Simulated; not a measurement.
C2H9NSi2 at 11 levels of theory: results, times and hardware

C2H9NSi2 has 14 atoms, and is taken here as neutral and with spin multiplicity 1. A run at the CCSD(T)/def2-TZVPP level (303 basis functions) took 7.9 min, on 4 threads of an Intel Xeon Platinum 8375C (Ice Lake). Every run below took under ten minutes.

Neighbour distances include: Si–Si 2.54 Å, Si–N 1.70 Å, Si–C 1.81 to 1.98 Å, Si–H 1.53 to 1.74 Å. Single points, computed with an electronic-structure code. Each run used 4 threads of an Intel Xeon Platinum 8375C (Ice Lake).

Method      Basis                       Energy (hartree)  Correlation energy (hartree)  HOMO–LUMO gap (eV)  Dipole (D)  Wall time  Notes
LDA         def2-TZVPP (303 functions)  −711.90050        –                             3.40                –           2.5 s
BLYP-D4     def2-TZVPP (303 functions)  −715.38770        –                             3.48                –           3.1 s
B97M-V      def2-TZVPP (303 functions)  −715.29468        –                             3.91                –           9.5 s
r²SCAN-D4   def2-TZVPP (303 functions)  −715.31132        –                             3.84                3.39        6.5 s      also forces
HSE06-D4    def2-TZVPP (303 functions)  −715.02358        –                             4.51                –           4.6 s
PBE0-D4     def2-TZVPP (303 functions)  −715.04554        –                             5.27                –           4.2 s
r²SCANh-D4  def2-TZVPP (303 functions)  −715.30273        –                             4.51                –           6.5 s
B2PLYP      def2-TZVPP (303 functions)  −715.07393        –                             –                   –           8.0 s      13 frozen orbitals
MP2         def2-QZVPP (581 functions)  −714.24692        −0.86664                      –                   –           37 s       13 frozen orbitals
RPA@PBE     def2-TZVPP (303 functions)  −714.69210        −1.39663                      –                   –           6.5 s      13 frozen orbitals
CCSD(T)     def2-TZVPP (303 functions)  −714.26212        −0.90623                      –                   –           7.9 min    13 frozen orbitals

On like hardware and at like settings, B2PLYP/def2-TZVPP took about 3.2 times as long as LDA/def2-TZVPP, RPA@PBE/def2-TZVPP about 2.6 times and CCSD(T)/def2-TZVPP about 190 times. No ratio to LDA/def2-TZVPP is drawn for r²SCAN-D4/def2-TZVPP or MP2/def2-QZVPP, since the runs differ in settings.

Times are wall-clock times, each measured once on a shared host, where other jobs can slow it. The times of the program are those of a development build of December 2026. Unless noted, its times include a search for a lower state from other starts. The results hold for the settings shown, and need not be converged.
